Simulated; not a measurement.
# The cost of calculations on ZrF2

ZrF2 has 3 atoms, and is taken here as neutral and with spin multiplicity 3, which need not be its ground state. A run at the CCSDT(Q)/def2-SVP level (59 basis functions) needed 29 s, on one NVIDIA H100 GPU and 2 threads of an AMD EPYC 7R13 (Zen 3).

Neighbour distances: Zr–F 1.91 Å. Single points, computed with an electronic-structure code. Settings: def2-SVP (59 functions); unrestricted; core potential.

| Method | Energy (hartree) | Correlation energy (hartree) | Wall time | Hardware | Notes |
| --- | --- | --- | --- | --- | --- |
| PBE | −246.48858 | – | 7.5 s | 1 thread, AMD EPYC 7R13 (Zen 3) |  |
| B97M-V | −246.59140 | – | 34 s | 1 thread, AMD EPYC 7R13 (Zen 3) |  |
| r²SCAN | −246.60403 | – | 19 s | 1 thread, AMD EPYC 7R13 (Zen 3) |  |
| HF | −245.36284 | – | 2.2 s | 1 thread, AMD EPYC 7R13 (Zen 3) |  |
| B3LYP | −246.67781 | – | 4.6 s | 1 thread, AMD EPYC 7R13 (Zen 3) |  |
| PBE0 | −246.45924 | – | 4.7 s | 1 thread, AMD EPYC 7R13 (Zen 3) |  |
| ωB97M-V | −246.52406 | – | 21 s | 1 thread, AMD EPYC 7R13 (Zen 3) |  |
| B2PLYP | −246.35869 | – | 8.0 s | 1 thread, AMD EPYC 7R13 (Zen 3) | 6 frozen orbitals |
| RPA@PBE | −245.97913 | −0.66838 | 11 s | 1 thread, AMD EPYC 7R13 (Zen 3) | 6 frozen orbitals |
| CCSD(T) | −245.81019 | −0.44736 | 30 s | 1 thread, AMD EPYC 7R13 (Zen 3) | 6 frozen orbitals |
| CCSDT(Q) | −245.81183 | −0.44899 | 29 s | 1 × NVIDIA H100 + 2 threads, AMD EPYC 7R13 (Zen 3) | 6 frozen orbitals |

No ratio to PBE is drawn for the higher levels, because of different hardware or searches for a lower state. CCSDT(Q) lies 1.64 millihartree below CCSD(T).

The CCSDT(Q) run was launched with `dft run in.yaml --threads 2 --pin off --events-out ev --progress --plain --max-ram 24576MiB --backend cuda --devices 0, --max-vram 18GiB`.

Each time is the wall time of a single run on a shared host, where other jobs can slow it. Other jobs may have used the GPU too. The times of the program are those of a development build of December 2026. Unless noted, its times include a search for a lower state from other starts. The results hold for the settings shown, and need not be converged.
